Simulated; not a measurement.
The cost of calculations on IrPt

The system is a crystal of composition IrPt. A run at the B3LYP level (2 atoms, 6×6×6 k mesh) finished in 33 s, on one NVIDIA H100 GPU and 2 threads of an AMD EPYC 7R13 (Zen 3). Every run below took under five minutes.

Cell: 2 atoms, space group R-3m, edges of 4.778 Å, angles of 33.9°, 15.11 Å³ per atom. Single points with forces and stress, computed with an electronic-structure code. Settings: a 6×6×6 k mesh; no spin polarisation.

Method   Basis        Gap (eV)  Pressure (GPa)  Wall time  Hardware                                                 Notes
PBE      PAW, 420 eV  none      −1.6            0.55 s     1 thread, AMD EPYC 9R45 (Zen 5)
r²SCAN   PAW, 500 eV  none      −8.2            7.4 s      2 threads, Intel Xeon at 2.5 GHz (Skylake/Cascade Lake)  also bands on a path
HF       PAW, 420 eV  none      11.4            62 s       1 × NVIDIA H100 + 2 threads, AMD EPYC 7R13 (Zen 3)
B3LYP    PAW, 420 eV  none      2.9             33 s       1 × NVIDIA H100 + 2 threads, AMD EPYC 7R13 (Zen 3)
HSE06    PAW, 420 eV  none      −12.5           23 s       1 × NVIDIA H100 + 2 threads, AMD EPYC 7R13 (Zen 3)
PBEsol0  PAW, 420 eV  none      −19.5           63 s       1 × NVIDIA H100 + 2 threads, AMD EPYC 7R13 (Zen 3)

No ratio to PBE is drawn for the higher levels, since the runs differ in hardware and settings.

The starting cell is the same as above. Relaxations of cell and atoms, run with an electronic-structure code. Settings: plane waves to 420 eV with PAW; no spin polarisation.

Method  k mesh    Relaxed volume (Å³/atom)  Gap (eV)  Wall time  Hardware                                            Notes
PBE     24×24×24  15.05                     none      1.7 min    1 thread, Intel Xeon 6975P-C (Granite Rapids)       also fields on a grid
HSE06   6×6×6     14.50                     none      86 s       1 × NVIDIA H100 + 2 threads, AMD EPYC 7R13 (Zen 3)

No ratio is drawn from the two times, since the runs differ in hardware and settings.

The r²SCAN run was launched with:
    dft run input.yaml --threads 2 --pin off --max-ram 5632MiB --backend cpu --events-out ev --progress --plain --runs-dir out

Times are wall-clock times, each measured once on a host shared with other jobs, which makes it rough. Other jobs may have used the GPU too. The program was a development build of December 2026, and later builds may differ in speed. The results hold for the settings shown, and need not be converged.
